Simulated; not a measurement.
# Timings for C2HFN2S: r²SCAN, MP2 and more

C2HFN2S (SMILES Fc1ncns1) has 7 atoms, and is taken here as neutral and with spin multiplicity 1. A run at the MP2/def2-TZVPP level (211 basis functions) took 6.3 s, on 2 threads of an Intel Xeon at 2.7 GHz. Every run below took under ten seconds.

Neighbour distances include: N–S 1.68 Å, C–S 1.74 Å, C–F 1.31 Å, C–N 1.29 to 1.37 Å. Single points, run with an electronic-structure code. Hardware for each run: 2 threads of an Intel Xeon at 2.7 GHz.

| Method | Basis | Energy (hartree) | Correlation energy (hartree) | HOMO–LUMO gap (eV) | Dipole (D) | Wall time | Notes |
| --- | --- | --- | --- | --- | --- | --- | --- |
| PBE0 | def2-TZVPD (243 functions) | −684.02026 | – | 6.74 | 0.52 | 9.0 s | also forces |
| MP2 | def2-TZVPP (211 functions) | −683.39804 | −1.11740 | – | – | 6.3 s | 10 frozen orbitals |
| CCSD(T) | def2-SVP (93 functions) | −682.73300 | −0.94249 | – | – | 7.5 s | 10 frozen orbitals |

No ratio to PBE0/def2-TZVPD is drawn for MP2/def2-TZVPP or CCSD(T)/def2-SVP, since the runs differ in settings.

Another geometry was used too. Neighbour distances include: N–S 1.63 Å, C–S 1.75 Å, C–F 1.31 Å, C–N 1.29 to 1.35 Å. Single point, computed with an electronic-structure code. Settings: def2-SVP (93 functions); no search from other starts. r²SCAN-D4 took 1.3 s on 2 threads of an Intel Xeon at 2.7 GHz. Result: energy −683.81697 hartree.

The MP2/def2-TZVPP run was launched with `dft run input.yaml --threads 2 --pin off --max-ram 4350MiB --events-out events.jsonl --progress --plain --runs-dir runs`.

Each time is the wall time of a single run on a host shared with other jobs, which makes it rough. The times of the program are those of a development build of December 2026. Unless noted, its times include a search for a lower state from other starts. Results belong to these settings; their convergence is not shown here.
